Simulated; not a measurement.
# How long does HSE06 take for MgGa35N35?

The system is a supercell of composition MgGa35N35 with a charge of +2 per cell. A run at the HSE06 level (71 atoms, 1×1×1 shifted k mesh) needed 23 s, on one NVIDIA H100 GPU and 4 threads of an AMD EPYC 7R13 (Zen 3), building on an earlier run. Every run below took under a minute.

Cell: 71 atoms, edges of 9.656, 9.656 and 10.487 Å, angles of 90°, 90° and 120°, 11.93 Å³ per atom. Single points with forces, run with an electronic-structure code. Settings: no spin polarisation. Each run used one NVIDIA H100 GPU and 4 threads of an AMD EPYC 7R13 (Zen 3).
- PBE (plane waves to 420 eV with PAW (an earlier set); 2×2×2 shifted mesh; started from an earlier run; also populations and analysis of states): 8.0 s; gap 1.33 eV, largest force 0.064 eV/Å
- r²SCAN (plane waves to 500 eV with PAW (an earlier set); 2×2×2 shifted mesh): 6.1 s; gap 1.55 eV, largest force 0.198 eV/Å
- HSE06 (plane waves to 420 eV with PAW (an earlier set); 1×1×1 shifted mesh; started from an earlier run; also populations and analysis of states): 23 s; gap 2.60 eV, largest force 0.328 eV/Å

No ratio to PBE is drawn for r²SCAN or HSE06, since the runs differ in settings.

Times are wall-clock times, each measured once on a shared host, where other jobs can slow it. Other jobs may have used the GPU too. The times of the program are those of a development build of December 2026. Gaps lie between the cell's highest filled and lowest empty level on the k mesh. The 1×1×1 mesh is coarse, and a denser one would cost more. The results hold for the settings shown, and need not be converged.
